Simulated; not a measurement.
[The picture that belongs here is missing.]

The picture shows: Li$_{2}$O. Electron localisation function on the (101) plane of the conventional cell.

Space group Fm-3m.

Computed with DFT, PBE, PAW, plane waves, scalar-relativistic.

In a PAW calculation such maps are meaningful between the atoms, not at the nuclei.

```
Li O
1.0
     4.61400    0.00000    0.00000
     0.00000    4.61400    0.00000
     0.00000    0.00000    4.61400
Li O
8 4
Direct
  0.25000 0.25000 0.25000
  0.75000 0.75000 0.25000
  0.75000 0.25000 0.75000
  0.25000 0.75000 0.75000
  0.75000 0.25000 0.25000
  0.25000 0.75000 0.25000
  0.25000 0.25000 0.75000
  0.75000 0.75000 0.75000
  0.50000 0.00000 0.00000
  0.00000 0.50000 0.00000
  0.00000 0.00000 0.50000
  0.50000 0.50000 0.50000
```

> Interpret the plot.

Atoms in the plane: Li and O.
Li–O (2.00 Å): the ELF peaks at about 0.85 in the valence shell of O, 0.6 Å from its nucleus, and is about 0.60 at the midpoint: a largely ionic contact.
The features right at Li lie inside the PAW spheres, where the map follows smoothed semicore, d or f orbitals and isn't to be read closely.
